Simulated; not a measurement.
# ZrO2: results and run times by method

The system is a crystal of composition ZrO2. A run at the G₀W₀@HSE06 level (6 atoms, 4×4×4 k mesh) took 36 s, on one NVIDIA H100 GPU and 2 threads of an AMD EPYC 7R13 (Zen 3). Every run below took under a minute.

Cell: 6 atoms, space group P4_2/mnm, edges of 4.868, 4.868 and 3.259 Å, angles of 90°, 12.87 Å³ per atom. Single points, run with an electronic-structure code. Settings: no spin polarisation.

| Method | Basis | k mesh | Gap (eV) | Pressure (GPa) | Largest force (eV/Å) | Wall time | Hardware | Notes |
| --- | --- | --- | --- | --- | --- | --- | --- | --- |
| PBE | PAW, 420 eV | 4×4×6 | 3.62 | 3.0 | 0.006 | 1.8 s | 4 threads, Arm Neoverse N1 | also forces and stress |
| r²SCAN | PAW, 500 eV | 4×4×6 | 4.12 | −0.2 | 0.028 | 4.2 s | 2 threads, Intel Xeon Platinum 8488C (Sapphire Rapids) | also forces and stress |
| HSE06 | PAW, 420 eV | 4×4×6 | 5.21 | −2.2 | 0.114 | 41 s | 1 × NVIDIA H100 + 2 threads, AMD EPYC 7R13 (Zen 3) | also forces, stress and bands on a path |
| PBE0 | PAW, 420 eV | 4×4×6 | 5.97 | −2.2 | 0.111 | 36 s | 1 × NVIDIA H100 + 2 threads, AMD EPYC 7R13 (Zen 3) | also forces, stress and bands on a path |
| G₀W₀@HSE06 | PAW, 420 eV | 4×4×4 | 5.68 | – | – | 36 s | 1 × NVIDIA H100 + 2 threads, AMD EPYC 7R13 (Zen 3) | 175 empty bands; screening to 100 eV; contour deformation |
| G₀W₀@PBEsol | PAW, 420 eV | 4×4×4 | 5.23 | – | – | 21 s | 1 × NVIDIA H100 + 2 threads, AMD EPYC 7R13 (Zen 3) | 388 empty bands; screening to 170 eV; contour deformation |

No ratio to PBE is drawn for the higher levels, since the runs differ in hardware and settings. The gap is 1.59 eV wider with HSE06 than with PBE. The 5.68 eV of G₀W₀@HSE06 is a quasiparticle gap; its starting point has 5.21 eV.

The starting cell is the same as above. Relaxations of cell and atoms, run with an electronic-structure code. Settings: a 6×6×8 k mesh; no spin polarisation. Each one ran with 1 thread of an Intel Xeon at 2.3 GHz.

| Method | Basis | Relaxed volume (Å³/atom) | Gap (eV) | Wall time | Notes |
| --- | --- | --- | --- | --- | --- |
| PBEsol | PAW, 420 eV | 12.71 | 3.59 | 34 s | also fields on a grid |
| r²SCAN | PAW, 500 eV | 12.86 | 4.13 | 29 s |  |

No cost ratio is given, since the runs differ in settings.

The r²SCAN (relaxation) run was launched with `dft run input.yaml --threads 1 --pin off --max-ram 3584MiB --backend cpu --events-out ev --progress --plain --runs-dir out`.

Each time is the wall time of a single run on a host shared with other jobs, which makes it rough. Other jobs may have used the GPU too. The times of the program are those of a development build of December 2026. Gaps are read on the k mesh, which can miss the band edges. Results belong to these settings; their convergence is not shown here.
